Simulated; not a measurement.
GaAlSbNH4 at 3 levels of theory: results, times and hardware

GaAlSbNH4 has 8 atoms, and is taken here as neutral and with spin multiplicity 1. A run at the CCSD(T)/def2-SVP level (110 basis functions) needed 18 s, on 2 threads of an Arm Neoverse V2. Every run below took under a minute.

Neighbour distances include: Ga–Sb 2.99 Å, Al–Sb 2.57 Å, Al–N 1.86 Å, Sb–H 1.72 Å. Single points, run with an electronic-structure code. Settings: core potential. Each one ran with 2 threads of an Arm Neoverse V2.

Method   Basis                       Energy (hartree)  Correlation energy (hartree)  HOMO–LUMO gap (eV)  Dipole (D)  Wall time  Notes
PBE0     def2-TZVPD (226 functions)  −2464.36139       –                             3.22                3.24        14 s       also forces
MP2      def2-TZVPP (227 functions)  −2462.14770       −0.85511                      –                   –           11 s       19 frozen orbitals
CCSD(T)  def2-SVP (110 functions)    −2461.48714       −0.60337                      –                   –           18 s       19 frozen orbitals

No ratio to PBE0/def2-TZVPD is drawn for MP2/def2-TZVPP or CCSD(T)/def2-SVP, since the runs differ in settings.

The CCSD(T)/def2-SVP run was launched with:
    dft run input.yaml --threads 2 --pin off --max-ram 4350MiB --events-out events.jsonl --progress --plain --runs-dir runs

Times are wall-clock times, each measured once on a host shared with other jobs, which makes it rough. The times of the program are those of a development build of December 2026. Unless noted, its times include a search for a lower state from other starts. Results belong to these settings; their convergence is not shown here.
